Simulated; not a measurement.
# What PBE and CCSD(T) cost for CH3ClF2SeZr

CH3ClF2SeZr has 9 atoms, and is taken here with a charge of +1 and with spin multiplicity 2. A run at the CCSD(T)/def2-TZVPP level (281 basis functions) finished in 2.9 min, on one NVIDIA H100 GPU and 2 threads of an AMD EPYC 7R13 (Zen 3).

Neighbour distances include: Zr–Se 2.53 Å, Zr–Cl 2.35 Å, Zr–F 1.89 Å, Zr–C 3.11 Å. Single points, run with an electronic-structure code. Settings: unrestricted; core potential. Each run used one NVIDIA H100 GPU and 2 threads of an AMD EPYC 7R13 (Zen 3).

| Method | Basis | Energy (hartree) | Correlation energy (hartree) | Wall time | Notes |
| --- | --- | --- | --- | --- | --- |
| PBE-D4 | def2-TZVPP (281 functions) | −3147.73410 | – | 9.0 s |  |
| r²SCAN-D4 | def2-TZVPP (281 functions) | −3148.38280 | – | 11 s |  |
| B3LYP-D4 | def2-TZVPP (281 functions) | −3148.57655 | – | 8.0 s |  |
| PBE0-D4 | def2-TZVPP (281 functions) | −3147.81401 | – | 8.5 s |  |
| ωB97M-V | def2-TZVPP (281 functions) | −3148.18245 | – | 13 s |  |
| B2PLYP | def2-TZVPP (281 functions) | −3147.76275 | – | 11 s | 17 frozen orbitals |
| MP2 | def2-QZVPP (501 functions) | −3146.44186 | −1.88091 | 19 s | 17 frozen orbitals |
| CCSD(T) | def2-TZVPP (281 functions) | −3146.02098 | −1.53661 | 2.9 min | 17 frozen orbitals |

No ratio to PBE-D4/def2-TZVPP is drawn for the higher levels, because of different settings or searches for a lower state.

The CCSD(T)/def2-TZVPP run was launched with `dft run in.yaml --threads 2 --pin off --events-out ev --progress --plain --max-ram 22528MiB --backend cuda --devices 0, --max-vram 18GiB`.

Times are wall-clock times, each measured once on a shared host, where other jobs can slow it. Other jobs may have used the GPU too. The times of the program are those of a development build of December 2026. Unless noted, its times include a search for a lower state from other starts. The results hold for the settings shown, and need not be converged.
